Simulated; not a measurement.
# The cost of calculations on Si2NH7S

Si2NH7S (SMILES [SiH3]N[SiH2]S) has 11 atoms, and is taken here as neutral and with spin multiplicity 1. A run at the CCSD(T)/def2-TZVPP level (255 basis functions) finished in 1.8 min, on 4 threads of an Arm Neoverse V2.

Neighbour distances include: Si–S 2.14 Å, Si–N 1.72 to 1.73 Å, S–H 1.34 Å, Si–H 1.48 to 1.49 Å. Single points, run with an electronic-structure code. Hardware for each run: 4 threads of an Arm Neoverse V2.

| Method | Basis | Energy (hartree) | Correlation energy (hartree) | HOMO–LUMO gap (eV) | Dipole (D) | Wall time | Notes |
| --- | --- | --- | --- | --- | --- | --- | --- |
| PBE-D4 | def2-TZVPP (255 functions) | −1035.72583 | – | 5.34 | 1.14 | 2.7 s | also forces |
| r²SCAN-D4 | def2-TZVPP (255 functions) | −1036.16042 | – | 6.05 | 1.19 | 5.5 s | also forces |
| PBE0-D4 | def2-TZVPP (255 functions) | −1035.82630 | – | 7.41 | – | 3.5 s |  |
| ωB97M-V | def2-TZVPP (255 functions) | −1036.17268 | – | 11.22 | 1.17 | 13 s | also forces |
| ωB97X-V | def2-TZVPP (255 functions) | −1036.10425 | – | 11.72 | – | 8.5 s |  |
| B2PLYP | def2-TZVPP (255 functions) | −1035.85582 | – | – | – | 5.5 s | 16 frozen orbitals |
| MP2 | def2-QZVPP (477 functions) | −1034.79295 | −0.69241 | – | – | 21 s | 16 frozen orbitals |
| CCSD(T) | def2-TZVPP (255 functions) | −1034.79742 | −0.72975 | – | – | 1.8 min | 16 frozen orbitals |

With matching settings and hardware, r²SCAN-D4/def2-TZVPP took about 2.1 times as long as PBE-D4/def2-TZVPP, and ωB97M-V/def2-TZVPP about 4.7 times. No ratio to PBE-D4/def2-TZVPP is drawn for the other higher levels, since the runs differ in settings.

The CCSD(T)/def2-TZVPP run was launched with `dft run in.yaml --threads 4 --pin off --events-out ev --progress --plain --max-ram 10444MiB`.

Each time is the wall time of a single run on a shared host, where other jobs can slow it. The times of the program are those of a development build of December 2026. Unless noted, its times include a search for a lower state from other starts. The results hold for the settings shown, and need not be converged.
